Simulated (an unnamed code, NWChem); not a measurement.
# C4H5 at 5 levels of theory: results, times and hardware

C4H5 (SMILES [CH2]C1C=C1) has 9 atoms, and is taken here as neutral and with spin multiplicity 2. A run at the PBE0/def2-SVP level (81 basis functions) finished in 48 s in NWChem, on 1 thread of an AMD EPYC 9R45 (Zen 5).

Neighbour distances: C–C 1.29 to 1.53 Å, C–H 1.06 to 1.09 Å. Single points with forces, computed with NWChem 7.3.0. Settings: unrestricted.
- HF (def2-SVP, 81 functions): 25 s on 1 thread of an AMD EPYC 9R45 (Zen 5); energy −154.12080 hartree, dipole 0.53 D
- B3LYP (6-31G*, 70 functions; Cartesian functions): 52 s on 1 thread of an Intel Xeon Platinum 8488C (Sapphire Rapids); energy −155.26987 hartree, dipole 0.61 D
- PBE0 (def2-SVP, 81 functions): 48 s on 1 thread of an AMD EPYC 9R45 (Zen 5); energy −154.97020 hartree, dipole 0.61 D
- MP2 (STO-3G, 25 functions; 4 frozen orbitals): 7.5 s on 1 thread of an Intel Xeon Platinum 8488C (Sapphire Rapids); energy −152.53549 hartree, correlation energy −0.19481 hartree

No ratio to HF/def2-SVP is drawn for B3LYP/6-31G*, PBE0/def2-SVP or MP2/STO-3G, since the runs differ in hardware or settings. ⟨S²⟩ of the unrestricted determinant reaches 0.99, against 0.75 for a pure spin state.

Neighbour distances: C–C 1.29 to 1.53 Å, C–H 1.06 to 1.09 Å. Single point, run with the unnamed code. Settings: def2-SVP (81 functions); unrestricted; no search from other starts. r²SCAN-D4 result: energy −155.06290 hartree.

The PBE0/def2-SVP run was launched with `nwchem c4h5.nw > c4h5.out`.

Times are wall-clock times, each measured once on a shared host, where other jobs can slow it. The results hold for the settings shown, and need not be converged.
